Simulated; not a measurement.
# AlNO2: results and run times by method

AlNO2 (SMILES [O]1[N]2[O][Al]12) has 4 atoms, and is taken here as neutral and with spin multiplicity 3, which need not be its ground state. A run at the r²SCAN-D4/def2-SVP level (60 basis functions) needed 7.0 s, on 1 thread of an AMD EPYC (Zen 3). Every run below took under ten seconds.

Neighbour distances: Al–O 1.75 Å, Al–N 2.13 Å, N–O 1.35 Å. Single points, run with an electronic-structure code. Settings: unrestricted. Hardware for each run: 1 thread of an AMD EPYC (Zen 3).

| Method | Basis | Energy (hartree) | Wall time | Notes |
| --- | --- | --- | --- | --- |
| r²SCAN-D4 | def2-SVP (60 functions) | −447.16812 | 7.0 s | no search from other starts |
| HF | STO-3G (24 functions) | −440.40417 | 1.3 s |  |

No ratio is drawn from the two times, since the runs differ in settings.

The r²SCAN-D4/def2-SVP run was launched with `dft run input.yaml --threads 1 --pin off --max-ram 2610MiB --events-out events.jsonl --progress --plain --runs-dir runs`.

Times are wall-clock times, each measured once on a shared host, where other jobs can slow it. The times of the program are those of a development build of December 2026. Unless noted, its times include a search for a lower state from other starts. Results belong to these settings; their convergence is not shown here.
